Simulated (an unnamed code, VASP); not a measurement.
# Timings for Zn8Se7S: PBEsol, HSE06 and more

The system is an interface cell of composition Zn8Se7S. A run at the HSE06 level (16 atoms, 4×4×1 k mesh) took 2.4 min in the unnamed code, on 7 threads of an Arm Neoverse V2.

Cell: 16 atoms, edges of 3.983, 3.983 and 22.216 Å, angles of 90°. Single points with forces, populations and analysis of states, run with the unnamed code. Settings: a 4×4×1 k mesh; no spin polarisation. Each run used 7 threads of an Arm Neoverse V2.

| Method | Basis | Gap (eV) | Largest force (eV/Å) | Wall time |
| --- | --- | --- | --- | --- |
| r²SCAN | PAW, 500 eV | 1.98 | 0.007 | 11 s |
| HSE06 | PAW, 420 eV | 2.55 | 0.017 | 2.4 min |

No ratio is drawn from the two times, since the runs differ in settings.

The cell is the same as above. Single points with forces and stress, run with VASP 6.6.1. Settings: no spin polarisation. Hardware for each run: 1 MPI rank on an Intel Xeon.

| Method | Basis | k mesh | Gap (eV) | Largest force (eV/Å) | Notes |
| --- | --- | --- | --- | --- | --- |
| PBEsol | PAW (S, Se, Zn), 400 eV | 6×6×1 | 1.29 | 0.009 | also fields on a grid |
| r²SCAN | PAW (S, Se, Zn), 440 eV | 4×4×1 | 1.99 | 0.025 |  |

r²SCAN includes a first step with PBE.

Each step of the r²SCAN (VASP) run was launched with `mpirun -np 1 vasp_std > vasp.out`.

Each time is the wall time of a single run on a shared host, where other jobs can slow it. The unnamed code was a development build of December 2026, and later builds may differ in speed. Gaps lie between the cell's highest filled and lowest empty level on the k mesh. Results belong to these settings; their convergence is not shown here.
